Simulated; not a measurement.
# How long does CCSD(T) take for Si4H12F2?

Si4H12F2 has 18 atoms, and is taken here as neutral and with spin multiplicity 1. A run at the CCSD(T)/def2-SVP level (160 basis functions) needed 5.5 s, on one NVIDIA H100 GPU and 4 threads of an AMD EPYC 7R13 (Zen 3). Every run below took under a minute.

Neighbour distances: Si–Si 2.34 Å, Si–F 1.63 Å, Si–H 1.48 to 1.49 Å, F–H 0.93 Å. No bond of normal length joins Si3H7F, SiH4 and HF, which come within 1.75 Å. The geometry need not be a minimum. Single points, computed with an electronic-structure code.

| Method | Basis | Energy (hartree) | Correlation energy (hartree) | HOMO–LUMO gap (eV) | Wall time | Hardware | Notes |
| --- | --- | --- | --- | --- | --- | --- | --- |
| BLYP-D4 | def2-TZVPP (398 functions) | −1365.01250 | – | – | 9.5 s | 1 × NVIDIA H100 + 4 threads, AMD EPYC 7R13 (Zen 3) |  |
| PBE-D4 | def2-TZVPP (398 functions) | −1364.23047 | – | – | 11 s | 1 × NVIDIA H100 + 4 threads, AMD EPYC 7R13 (Zen 3) |  |
| B97M-V | def2-TZVPP (398 functions) | −1364.66959 | – | – | 15 s | 1 × NVIDIA H100 + 4 threads, AMD EPYC 7R13 (Zen 3) |  |
| r²SCAN-D4 | def2-TZVPP (398 functions) | −1364.84413 | – | – | 10 s | 1 × NVIDIA H100 + 4 threads, AMD EPYC 7R13 (Zen 3) |  |
| HF | STO-3G (58 functions) | −1345.44297 | – | – | 0.61 s | 4 threads, AMD EPYC 7R13 (Zen 3) |  |
| B3LYP-D4 | def2-TZVPP (398 functions) | −1365.16447 | – | – | 6.5 s | 1 × NVIDIA H100 + 4 threads, AMD EPYC 7R13 (Zen 3) |  |
| PBE0-D4 | def2-TZVPP (398 functions) | −1364.35705 | – | 7.18 | 13 s | 1 × NVIDIA H100 + 4 threads, AMD EPYC 7R13 (Zen 3) |  |
| ωB97M-V | def2-TZVPP (398 functions) | −1364.85999 | – | – | 19 s | 1 × NVIDIA H100 + 4 threads, AMD EPYC 7R13 (Zen 3) |  |
| PBE-QIDH | def2-TZVPP (398 functions) | −1363.98515 | – | – | 22 s | 1 × NVIDIA H100 + 4 threads, AMD EPYC 7R13 (Zen 3) | 22 frozen orbitals |
| MP2 | def2-TZVPP (398 functions) | −1362.82122 | −1.05038 | – | 10 s | 1 × NVIDIA H100 + 4 threads, AMD EPYC 7R13 (Zen 3) | 22 frozen orbitals |
| RPA@PBE | def2-TZVPP (398 functions) | −1363.53817 | −1.86350 | – | 34 s | 1 × NVIDIA H100 + 4 threads, AMD EPYC 7R13 (Zen 3) | 22 frozen orbitals |
| CCSD(T) | def2-SVP (160 functions) | −1362.02205 | −0.92527 | – | 5.5 s | 1 × NVIDIA H100 + 4 threads, AMD EPYC 7R13 (Zen 3) | 22 frozen orbitals |

No ratio to PBE-D4/def2-TZVPP is drawn for the higher levels, because of different settings or a GPU on a shared host. A busy host probably lengthened several of these runs.

The CCSD(T)/def2-SVP run was launched with `dft run in.yaml --threads 4 --pin off --events-out ev --progress --plain --max-ram 66560MiB --backend cuda --devices 0, --max-vram 37GiB`.

Each time is the wall time of a single run on a host shared with other jobs, which makes it rough. Other jobs may have used the GPU too. The program was a development build of December 2026, and later builds may differ in speed. Unless noted, its times include a search for a lower state from other starts. Results belong to these settings; their convergence is not shown here.
